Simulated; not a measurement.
# Timings for Nb2P2: PBE, RPA@PBE and more

Nb2P2 has 4 atoms, and is taken here as neutral and with spin multiplicity 5, which need not be its ground state. A run at the RPA@PBE/def2-TZVP level (154 basis functions) finished in 6.5 s, on 4 threads of an Arm Neoverse V1, building on an earlier run. Every run below took under a minute.

Neighbour distances: Nb–Nb 2.89 Å, Nb–P 2.32 Å. Single points, computed with an electronic-structure code. Settings: def2-TZVP (154 functions); unrestricted; no search from other starts; core potential; started from an earlier run. Each one ran with 4 threads of an Arm Neoverse V1.

| Method | Energy (hartree) | Correlation energy (hartree) | Wall time | Notes |
| --- | --- | --- | --- | --- |
| PBE-D4 | −796.39423 | – | 4.3 s |  |
| revPBE-D4 | −796.64185 | – | 9.0 s |  |
| B97M-V | −796.47112 | – | 48 s |  |
| r²SCAN-D4 | −796.65236 | – | 26 s |  |
| HF | −794.19606 | – | 11 s |  |
| CAM-B3LYP-D4 | −796.51440 | – | 22 s |  |
| PBE0-D4 | −796.35835 | – | 13 s |  |
| r²SCAN0-D4 | −796.53936 | – | 34 s |  |
| MP2 | −795.16925 | −0.97318 | 9.5 s | 10 frozen orbitals |
| RPA@PBE | −795.59290 | −1.52023 | 6.5 s | 10 frozen orbitals |

No ratio to PBE-D4 is drawn for the higher levels, because of a start from an earlier run. ⟨S²⟩ of the unrestricted determinant reaches 6.70, against 6.00 for a pure spin state.

The RPA@PBE run was launched with `dft run in.yaml --threads 4 --pin off --events-out ev --progress --plain --max-ram 3916MiB`.

Times are wall-clock times, each measured once on a host shared with other jobs, which makes it rough. The program was a development build of December 2026, and later builds may differ in speed. Results belong to these settings; their convergence is not shown here.
